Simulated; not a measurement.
# CH4FN at 3 levels of theory: results, times and hardware

CH4FN (SMILES [NH3+][CH-]F) has 7 atoms, and is taken here as neutral and with spin multiplicity 1. A run at the CCSD(T)/def2-TZVPP level (149 basis functions) finished in 19 s, on 2 threads of an Arm Neoverse V1. Every run below took under a minute.

Neighbour distances: C–F 1.43 Å, C–N 1.58 Å, N–H 1.02 to 1.03 Å, C–H 1.10 Å. Single points, computed with an electronic-structure code. Hardware for each run: 2 threads of an Arm Neoverse V1.

| Method | Basis | Energy (hartree) | Correlation energy (hartree) | HOMO–LUMO gap (eV) | Dipole (D) | Wall time | Notes |
| --- | --- | --- | --- | --- | --- | --- | --- |
| PBE0 | def2-TZVPD (150 functions) | −194.87204 | – | 4.33 | 5.81 | 1.9 s | also forces |
| CCSD(T) | def2-TZVPP (149 functions) | −194.73781 | −0.68670 | – | – | 19 s | 3 frozen orbitals |

No cost ratio is given, since the runs differ in settings.

Another geometry was used too. Neighbour distances: C–F 1.42 Å, C–N 1.57 Å, N–H 1.02 to 1.03 Å, C–H 1.12 Å. Single point, computed with an electronic-structure code. Settings: def2-SVP (62 functions); no search from other starts. r²SCAN-D4 took 0.87 s on 2 threads of an Arm Neoverse V1. Result: energy −194.73536 hartree.

The CCSD(T)/def2-TZVPP run was launched with `dft run input.yaml --threads 2 --pin off --max-ram 4350MiB --events-out events.jsonl --progress --plain --runs-dir runs`.

Each time is the wall time of a single run on a shared host, where other jobs can slow it. The program was a development build of December 2026, and later builds may differ in speed. Unless noted, its times include a search for a lower state from other starts. The results hold for the settings shown, and need not be converged.
